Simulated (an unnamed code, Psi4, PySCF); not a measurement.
# CF2 at 18 levels of theory: results, times and hardware

CF2 has 3 atoms, and is taken here as neutral and with spin multiplicity 3, which need not be its ground state. A run at the CCSDT(Q)/cc-pVTZ level (90 basis functions) needed 5.1 min in the unnamed code, on one NVIDIA H100 GPU and 2 threads of an AMD EPYC 7R13 (Zen 3).

Neighbour distances: C–F 1.31 Å. Single points, run with the unnamed code.

| Method | Basis | Energy (hartree) | Correlation energy (hartree) | Wall time | Hardware | Notes |
| --- | --- | --- | --- | --- | --- | --- |
| BLYP | cc-pVTZ (90 functions) | −237.68783 | – | 12 s | 1 × NVIDIA H100 + 2 threads, AMD EPYC 7R13 (Zen 3) | unrestricted |
| PBE | cc-pVTZ (90 functions) | −237.47783 | – | 8.5 s | 1 × NVIDIA H100 + 2 threads, AMD EPYC 7R13 (Zen 3) | unrestricted |
| r²SCAN | cc-pVTZ (90 functions) | −237.61596 | – | 15 s | 1 × NVIDIA H100 + 2 threads, AMD EPYC 7R13 (Zen 3) | unrestricted |
| HF | cc-pVTZ (90 functions) | −236.70347 | – | 0.46 s | 1 thread, AMD EPYC 7R13 (Zen 3) | unrestricted |
| B3LYP | cc-pVTZ (90 functions) | −237.70851 | – | 13 s | 1 × NVIDIA H100 + 2 threads, AMD EPYC 7R13 (Zen 3) | unrestricted |
| PBE0 | cc-pVTZ (90 functions) | −237.47712 | – | 13 s | 1 × NVIDIA H100 + 2 threads, AMD EPYC 7R13 (Zen 3) | unrestricted |
| ωB97M-V | cc-pVTZ (90 functions) | −237.64262 | – | 13 s | 1 × NVIDIA H100 + 2 threads, AMD EPYC 7R13 (Zen 3) | unrestricted |
| B2PLYP | cc-pVTZ (90 functions) | −237.57205 | – | 11 s | 1 × NVIDIA H100 + 2 threads, AMD EPYC 7R13 (Zen 3) | 3 frozen orbitals; unrestricted |
| RPA@PBE | cc-pVTZ (90 functions) | −237.58864 | −0.92794 | 15 s | 1 × NVIDIA H100 + 2 threads, AMD EPYC 7R13 (Zen 3) | 3 frozen orbitals; unrestricted |
| SC-NEVPT2(6,5) | cc-pVDZ (42 functions) | −237.06552 | – | 1.8 s | 1 thread, Arm Neoverse V2 | frozen core; restricted open-shell |
| CCSD(T) | cc-pVTZ (90 functions) | −237.32907 | −0.62560 | 11 s | 1 × NVIDIA H100 + 2 threads, AMD EPYC 7R13 (Zen 3) | 3 frozen orbitals; unrestricted |
| CCSD(T) | def2-QZVPP (171 functions) | −237.40423 | −0.67633 | 13 s | 4 threads, Arm Neoverse V1 | 3 frozen orbitals; unrestricted |
| CCSDT(Q) | cc-pVTZ (90 functions) | −237.33036 | −0.62688 | 5.1 min | 1 × NVIDIA H100 + 2 threads, AMD EPYC 7R13 (Zen 3) | 3 frozen orbitals; unrestricted |

No ratio to PBE/cc-pVTZ is drawn for the higher levels, because of different hardware or settings or searches for a lower state. CCSDT(Q)/cc-pVTZ lies 1.29 millihartree below CCSD(T)/cc-pVTZ.

Another geometry was used too. Neighbour distances: C–F 1.30 Å. Single points, run with Psi4 1.11. Settings: def2-TZVPP (93 functions); unrestricted.

| Method | Energy (hartree) | Correlation energy (hartree) | Dipole (D) | Hardware | Notes |
| --- | --- | --- | --- | --- | --- |
| PBE | −237.47981 | – | 0.45 | 1 thread, Intel Xeon at 2.5 GHz (Skylake/Cascade Lake) | also forces |
| r²SCAN | −237.61700 | – | 0.65 | 1 thread, Intel Xeon at 2.5 GHz (Skylake/Cascade Lake) | also forces |
| HF | −236.70776 | – | 1.22 | 1 thread, Intel Xeon Platinum 8375C (Ice Lake) | also forces |
| B3LYP | −237.71038 | – | 0.64 | 1 thread, Intel Xeon at 2.5 GHz (Skylake/Cascade Lake) | also forces |
| DSD-PBEP86 | −237.38776 | – | – | 1 thread, Intel Xeon at 2.5 GHz (Skylake/Cascade Lake) | 3 frozen orbitals; density fitting for correlation |
| MP2 | −237.29989 | −0.59213 | – | 1 thread, Intel Xeon Platinum 8375C (Ice Lake) | 3 frozen orbitals |
| MP3 | −237.30129 | −0.59352 | – | 1 thread, Intel Xeon at 2.5 GHz (Skylake/Cascade Lake) | 3 frozen orbitals |
| CCSD(T) | −237.32701 | −0.61925 | – | 1 thread, Intel Xeon at 2.5 GHz (Skylake/Cascade Lake) | 3 frozen orbitals |

MP2 gives 96 % of the correlation energy of CCSD(T).

Another geometry was used too. Neighbour distances: C–F 1.32 Å. Single points, computed with PySCF 2.14.0. Settings: STO-6G (15 functions); unrestricted. Hardware for each run: 1 thread of an Arm Neoverse V2.

| Method | Energy (hartree) | Correlation energy (hartree) | Dipole (D) | Notes |
| --- | --- | --- | --- | --- |
| PBE | −236.26654 | – | 0.37 |  |
| r²SCAN | −236.45054 | – | 0.15 |  |
| PBE0 | −236.30168 | – | 0.11 |  |
| B2PLYP | −236.22869 | – | – | 3 frozen orbitals |
| MP2 | −235.64853 | −0.06191 | – | 3 frozen orbitals |
| CISD | −235.66653 | −0.07990 | – | 3 frozen orbitals |
| CCSD(T) | −235.67098 | −0.08436 | – | 3 frozen orbitals |
| CCSDT | −235.67213 | −0.08551 | – | 3 frozen orbitals |

No ratio to PBE is drawn for the higher levels, because of a very short run. CCSDT lies 1.15 millihartree below CCSD(T).

The geometry is the same as just above. Single points, computed with the unnamed code. Settings: STO-3G (15 functions); unrestricted. Each run used 1 thread of an Arm Neoverse V1.

| Method | Energy (hartree) | Wall time | Notes |
| --- | --- | --- | --- |
| BLYP | −234.19059 | 0.99 s |  |
| full CI | −233.45077 | 0.34 s | 3 frozen orbitals |

No ratio is drawn from the two times, because of searches for a lower state.

The CCSDT(Q)/cc-pVTZ run was launched with `dft run in.yaml --threads 2 --pin off --events-out ev --progress --plain --max-ram 24576MiB --backend cuda --devices 0, --max-vram 18GiB`.

Times are wall-clock times, each measured once on a shared host, where other jobs can slow it. Other jobs may have used the GPU too. The unnamed code was a development build of December 2026, and later builds may differ in speed. Unless noted, its times include a search for a lower state from other starts. The results hold for the settings shown, and need not be converged.
